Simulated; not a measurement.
# How long does revPBE0 take for C2H6MgO?

C2H6MgO has 10 atoms, and is taken here with a charge of +1 and with spin multiplicity 2. A run at the revPBE0-D4/def2-TZVP level (161 basis functions) needed 13 s, on 4 threads of an Arm Neoverse V1. Every run below took under a minute.

Neighbour distances include: Mg–O 1.76 Å, Mg–C 2.09 Å, C–C 1.53 Å, O–H 0.95 Å. Single points with forces, computed with an electronic-structure code. Settings: unrestricted. Each one ran with 4 threads of an Arm Neoverse V1.
- wPBEh (pcseg-2, 193 functions): 31 s; energy −354.63862 hartree
- revPBE0-D4 (def2-TZVP, 161 functions): 13 s; energy −354.78711 hartree

No cost ratio is given, since the runs differ in settings.

The revPBE0-D4/def2-TZVP run was launched with `dft run in.yaml --threads 4 --pin off --events-out ev --progress --plain --max-ram 10444MiB`.

Times are wall-clock times, each measured once on a shared host, where other jobs can slow it. The program was a development build of December 2026, and later builds may differ in speed. Unless noted, its times include a search for a lower state from other starts. Results belong to these settings; their convergence is not shown here.
